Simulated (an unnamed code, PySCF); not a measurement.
# What r²SCAN and CCSD(T) cost for C8H7P

C8H7P (SMILES c1ccc2[pH]ccc2c1) has 16 atoms, and is taken here as neutral and with spin multiplicity 1. A run at the CCSD(T)/def2-SVP level (165 basis functions) needed 56 s in the unnamed code, on 4 threads of an Arm Neoverse V2.

Neighbour distances: C–P 1.83 to 1.84 Å, C–C 1.36 to 1.46 Å, P–H 1.44 Å, C–H 1.10 Å. Single points, computed with the unnamed code. Hardware for each run: 4 threads of an Arm Neoverse V2.
- MP2 (def2-TZVPP, 388 functions; 13 frozen orbitals): 17 s; energy −649.26140 hartree, correlation energy −1.40343 hartree
- CCSD(T) (def2-SVP, 165 functions; 13 frozen orbitals): 56 s; energy −648.67267 hartree, correlation energy −1.26440 hartree

No ratio is drawn from the two times, since the runs differ in settings.

Another geometry was used too. Neighbour distances: C–P 1.81 to 1.82 Å, C–C 1.34 to 1.44 Å, P–H 1.40 Å, C–H 1.08 Å. NMR calculation with field gradients and fields on a grid, computed with PySCF 2.14.0 (with in-house routines). Settings: pcSseg-1 (195 functions); density fitting; PBE0. Result: mean C shielding 47.3 ppm, mean H shielding 24.40 ppm, HOMO–LUMO gap 5.43 eV.

Neighbour distances: C–P 1.81 to 1.82 Å, C–C 1.34 to 1.44 Å, P–H 1.40 Å, C–H 1.08 Å. Single point, computed with the unnamed code. Settings: def2-SVP (165 functions); no search from other starts. r²SCAN-D4 took 2.5 s on 4 threads of an Arm Neoverse V2. Result: energy −649.86891 hartree.

The CCSD(T)/def2-SVP run was launched with `dft run input.yaml --threads 4 --pin off --max-ram 7830MiB --events-out events.jsonl --progress --plain --runs-dir runs`.

Times are wall-clock times, each measured once on a host shared with other jobs, which makes it rough. The unnamed code was a development build of December 2026, and later builds may differ in speed. Unless noted, its times include a search for a lower state from other starts. The results hold for the settings shown, and need not be converged.
